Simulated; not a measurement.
# What HF and r²SCAN cost for C2H5CaF

C2H5CaF has 9 atoms, and is taken here as neutral and with spin multiplicity 1. A run at the r²SCAN-D4/def2-SVP level (91 basis functions) needed 1.6 s, on 2 threads of an Arm Neoverse V2. Every run below took under ten seconds.

Neighbour distances: Ca–F 1.86 Å, Ca–C 2.34 to 3.10 Å, C–C 1.52 Å, C–H 1.09 to 1.10 Å. Single points, computed with an electronic-structure code. Each run used 2 threads of an Arm Neoverse V2.
- r²SCAN-D4 (def2-SVP, 91 functions; no search from other starts): 1.6 s; energy −856.33987 hartree
- HF (STO-3G, 33 functions): 0.16 s; energy −845.56465 hartree

No cost ratio is given, since the runs differ in settings.

The r²SCAN-D4/def2-SVP run was launched with `dft run input.yaml --threads 2 --pin off --max-ram 4350MiB --events-out events.jsonl --progress --plain --runs-dir runs`.

Each time is the wall time of a single run on a host shared with other jobs, which makes it rough. The times of the program are those of a development build of December 2026. Unless noted, its times include a search for a lower state from other starts. Results belong to these settings; their convergence is not shown here.
